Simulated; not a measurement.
# Timings for Ga5F: PBE, PBE0 and more

Ga5F has 6 atoms, and is taken here as neutral and with spin multiplicity 3, which need not be its ground state. A run at the PBE0-D4/def2-TZVP level (271 basis functions) took 99 s, on 4 threads of an Arm Neoverse V2. Every run below took under five minutes.

Neighbour distances: Ga–Ga 2.49 to 2.83 Å, Ga–F 1.95 to 2.20 Å. Single points, run with an electronic-structure code. Settings: def2-TZVP (271 functions); unrestricted; no search from other starts. Hardware for each run: 4 threads of an Arm Neoverse V2.
- PBE-D4 (started from an earlier run): 27 s; energy −9722.72021 hartree
- r²SCAN-D4 (started from an earlier run): 72 s; energy −9724.14033 hartree
- PBE0-D4: 99 s; energy −9722.88040 hartree

No ratio to PBE-D4 is drawn for r²SCAN-D4 or PBE0-D4, because of different settings or a start from an earlier run.

The PBE0-D4 run was launched with `dft run in.yaml --threads 4 --pin off --events-out ev --progress --plain --max-ram 4787MiB`.

Times are wall-clock times, each measured once on a shared host, where other jobs can slow it. The times of the program are those of a development build of December 2026. Results belong to these settings; their convergence is not shown here.
